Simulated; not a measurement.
The cost of calculations on C5H5Cl3InN

C5H5Cl3InN has 15 atoms, and is taken here as neutral and with spin multiplicity 1. A run at the MP2/def2-SVP level (189 basis functions) took 6.0 s, on 4 threads of an Arm Neoverse V2, building on an earlier run. Every run below took under a minute.

Neighbour distances include: In–Cl 2.37 to 2.38 Å, In–N 2.30 Å, C–N 1.35 Å, C–C 1.40 Å. Single points, computed with an electronic-structure code. Settings: no search from other starts. Each one ran with 4 threads of an Arm Neoverse V2.

Method      Basis                      Energy (hartree)  Correlation energy (hartree)  HOMO–LUMO gap (eV)  Dipole (D)  Wall time  Notes
PBE-D4      def2-TZVP (377 functions)  −1818.49218       –                             3.63                –           8.0 s      core potential; started from an earlier run
revPBE-D4   def2-TZVP (377 functions)  −1819.12555       –                             3.66                –           8.5 s      core potential; started from an earlier run
r²SCAN-D4   def2-TZVP (377 functions)  −1819.19795       –                             4.12                8.54        20 s       core potential; started from an earlier run; also forces
HF          STO-3G (89 functions)      −7290.60336       –                             13.17               –           1.0 s
PBE0-D4     def2-TZVP (377 functions)  −1818.61791       –                             5.95                –           19 s       core potential; started from an earlier run
r²SCAN0-D4  def2-TZVP (377 functions)  −1819.12316       –                             6.25                –           26 s       core potential; started from an earlier run
MP2         def2-SVP (189 functions)   −1815.28365       −1.28491                      –                   –           6.0 s      25 frozen orbitals; core potential; started from an earlier run

No ratio to PBE-D4/def2-TZVP is drawn for the higher levels, because of different settings or a start from an earlier run.

The MP2/def2-SVP run was launched with:
    dft run in.yaml --threads 4 --pin off --events-out ev --progress --plain --max-ram 6963MiB

Times are wall-clock times, each measured once on a host shared with other jobs, which makes it rough. The program was a development build of December 2026, and later builds may differ in speed. Results belong to these settings; their convergence is not shown here.
